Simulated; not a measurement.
AlHSe2: results and run times by method

AlHSe2 has 4 atoms, and is taken here as neutral and with spin multiplicity 1. A run at the CCSD(T)/def2-TZVPP level (152 basis functions) finished in 32 s, on 2 threads of an Intel Xeon Platinum 8488C (Sapphire Rapids).

Neighbour distances: Se–Se 2.34 Å, Al–Se 2.45 to 2.80 Å, Se–H 1.48 Å. Single points, computed with an electronic-structure code. Settings: def2-TZVPP (152 functions). Hardware for each run: 2 threads of an Intel Xeon Platinum 8488C (Sapphire Rapids).

Method     Energy (hartree)  Correlation energy (hartree)  HOMO–LUMO gap (eV)  Wall time  Notes
PBE-D4     −5045.34209       –                             –                   1.5 s
r²SCAN-D4  −5046.13561       –                             –                   2.9 s
B3LYP-D4   −5046.28820       –                             –                   3.1 s
PBE0-D4    −5045.51226       –                             4.44                2.7 s
ωB97M-V    −5045.90603       –                             –                   8.0 s
CCSD(T)    −5042.87949       −0.64439                      –                   32 s       23 frozen orbitals

On like hardware and at like settings, r²SCAN-D4 took about 1.9 times as long as PBE-D4, ωB97M-V about 5.3 times and CCSD(T) about 21 times.

The CCSD(T) run was launched with:
    dft run in.yaml --threads 2 --pin off --events-out ev --progress --plain --max-ram 4352MiB

Each time is the wall time of a single run on a host shared with other jobs, which makes it rough. The times of the program are those of a development build of December 2026. Unless noted, its times include a search for a lower state from other starts. Results belong to these settings; their convergence is not shown here.
